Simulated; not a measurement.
# C5H9F2N: results and run times by method

C5H9F2N (SMILES CN1CC(F)C(F)C1) has 17 atoms, and is taken here as neutral and with spin multiplicity 1. A run at the r²SCAN-D4/def2-SVP level (157 basis functions) needed 2.2 s, on 4 threads of an Arm Neoverse V1.

Neighbour distances: C–F 1.37 Å, C–N 1.44 to 1.46 Å, C–C 1.53 Å, C–H 1.09 to 1.10 Å. Single points, computed with an electronic-structure code. Each one ran with 4 threads of an Arm Neoverse V1.

| Method | Basis | Energy (hartree) | Wall time | Notes |
| --- | --- | --- | --- | --- |
| r²SCAN-D4 | def2-SVP (157 functions) | −449.78454 | 2.2 s | no search from other starts |
| HF | STO-3G (49 functions) | −442.09486 | 0.24 s |  |

No ratio is drawn from the two times, since the runs differ in settings.

The r²SCAN-D4/def2-SVP run was launched with `dft run input.yaml --threads 4 --pin off --max-ram 7830MiB --events-out events.jsonl --progress --plain --runs-dir runs`.

Each time is the wall time of a single run on a shared host, where other jobs can slow it. The program was a development build of December 2026, and later builds may differ in speed. Unless noted, its times include a search for a lower state from other starts. Results belong to these settings; their convergence is not shown here.
